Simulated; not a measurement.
# How long does HSE06 take for W23CuSe48?

The system is a supercell of composition W23CuSe48 with a charge of −1 per cell. A run at the HSE06 level (72 atoms, 1×1×1 shifted k mesh) took 75 s, on one NVIDIA H100 GPU and 4 threads of an AMD EPYC 7R13 (Zen 3), building on an earlier run. Every run below took under five minutes.

Cell: 72 atoms, edges of 11.258, 11.258 and 12.826 Å, angles of 90°, 90° and 120°, 19.55 Å³ per atom. Single points with forces, computed with an electronic-structure code. Settings: no spin polarisation. Hardware for each run: one NVIDIA H100 GPU and 4 threads of an AMD EPYC 7R13 (Zen 3).

| Method | Basis | k mesh | Gap (eV) | Largest force (eV/Å) | Wall time | Notes |
| --- | --- | --- | --- | --- | --- | --- |
| PBE | PAW (an earlier set), 420 eV | 2×2×2 shifted | 0.14 | 0.173 | 22 s | started from an earlier run; also populations and analysis of states |
| r²SCAN | PAW (an earlier set), 500 eV | 2×2×2 shifted | 0.22 | 0.434 | 13 s |  |
| HSE06 | PAW (an earlier set), 420 eV | 1×1×1 shifted | 0.67 | 0.599 | 75 s | started from an earlier run; also populations and analysis of states |

No ratio to PBE is drawn for r²SCAN or HSE06, since the runs differ in settings.

Each time is the wall time of a single run on a host shared with other jobs, which makes it rough. Other jobs may have used the GPU too. The program was a development build of December 2026, and later builds may differ in speed. Gaps lie between the cell's highest filled and lowest empty level on the k mesh. The results hold for the settings shown, and need not be converged.
